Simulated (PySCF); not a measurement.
# C3H7NS: results and run times by method

C3H7NS (SMILES C1CSCN1) has 12 atoms, and is taken here as neutral and with spin multiplicity 1. An NMR calculation at the B3LYP/pcSseg-1 level (127 basis functions) needed 6.8 s in PySCF, on 1 thread of an Arm Neoverse V2.

Neighbour distances include: C–S 1.82 to 1.87 Å, C–N 1.43 to 1.45 Å, C–C 1.54 Å, N–H 1.02 Å. NMR calculation, computed with PySCF 2.14.0 (with in-house routines). Settings: pcSseg-1 (127 functions); density fitting. B3LYP took 6.8 s on 1 thread of an Arm Neoverse V2. Result: mean C shielding 126.3 ppm, mean H shielding 28.64 ppm, HOMO–LUMO gap 6.62 eV.

Another geometry was used too. Neighbour distances include: C–S 1.82 to 1.88 Å, C–N 1.42 to 1.45 Å, C–C 1.54 Å, N–H 1.02 Å. NMR calculation, computed with PySCF 2.14.0 (with in-house routines). Settings: pcSseg-1 (127 functions); density fitting. PBE took 14 s on 1 thread of an Intel Xeon Platinum 8488C (Sapphire Rapids). Result: mean C shielding 128.0 ppm, mean H shielding 28.54 ppm, HOMO–LUMO gap 4.85 eV.

Times are wall-clock times, each measured once on a shared host, where other jobs can slow it. Results belong to these settings; their convergence is not shown here.
